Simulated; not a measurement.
# Timings for C6H18Hf2S: PBE, B3LYP and more

C6H18Hf2S has 27 atoms, and is taken here with a charge of +1 and with spin multiplicity 2. A run at the B3LYP-D4/def2-TZVP level (411 basis functions) needed 62 s, on 4 threads of an Arm Neoverse V2, building on an earlier run. Every run below took under five minutes.

Neighbour distances: Hf–Hf 3.78 Å, Hf–S 2.45 Å, Hf–C 2.21 Å, C–H 1.11 Å. Single points, computed with an electronic-structure code. Settings: def2-TZVP (411 functions); unrestricted; no search from other starts; core potential. Each one ran with 4 threads of an Arm Neoverse V2.

| Method | Energy (hartree) | Wall time | Notes |
| --- | --- | --- | --- |
| PBE-D4 | −733.14724 | 22 s | started from an earlier run |
| B3LYP-D4 | −733.70174 | 62 s | started from an earlier run |
| PBE0-D4 | −733.13775 | 1.9 min |  |

No ratio to PBE-D4 is drawn for B3LYP-D4 or PBE0-D4, because of different settings or a start from an earlier run.

The B3LYP-D4 run was launched with `dft run in.yaml --threads 4 --pin off --events-out ev --progress --plain --max-ram 6963MiB`.

Times are wall-clock times, each measured once on a shared host, where other jobs can slow it. The program was a development build of December 2026, and later builds may differ in speed. The results hold for the settings shown, and need not be converged.
